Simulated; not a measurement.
# CHBMgTe at 6 levels of theory: results, times and hardware

CHBMgTe has 5 atoms, and is taken here as neutral and with spin multiplicity 1. A run at the CCSD(T)/def2-TZVPP level (158 basis functions) took 1.9 min, on 2 threads of an Arm Neoverse V2.

Neighbour distances include: Mg–Te 2.63 Å, Mg–C 2.09 Å, Mg–B 2.41 Å, B–C 1.37 Å. Single points, run with an electronic-structure code. Settings: def2-TZVPP (158 functions); core potential. Each run used 2 threads of an Arm Neoverse V2.

| Method | Energy (hartree) | Correlation energy (hartree) | HOMO–LUMO gap (eV) | Wall time | Notes |
| --- | --- | --- | --- | --- | --- |
| PBE-D4 | −531.29230 | – | – | 5.5 s |  |
| r²SCAN-D4 | −531.54433 | – | – | 14 s |  |
| B3LYP-D4 | −531.62291 | – | – | 4.7 s |  |
| PBE0-D4 | −531.32201 | – | 1.25 | 4.4 s |  |
| ωB97M-V | −531.43466 | – | – | 27 s |  |
| CCSD(T) | −530.53338 | −0.95737 | – | 1.9 min | 7 frozen orbitals |

At the same numerical settings on the same kind of machine, r²SCAN-D4 took about 2.5 times as long as PBE-D4, ωB97M-V about 4.8 times and CCSD(T) about 21 times. The T1 diagnostic reaches 0.050, so coupled cluster is less dependable here than usual.

The CCSD(T) run was launched with `dft run in.yaml --threads 2 --pin off --events-out ev --progress --plain --max-ram 4352MiB`.

Times are wall-clock times, each measured once on a host shared with other jobs, which makes it rough. The program was a development build of December 2026, and later builds may differ in speed. Unless noted, its times include a search for a lower state from other starts. Results belong to these settings; their convergence is not shown here.
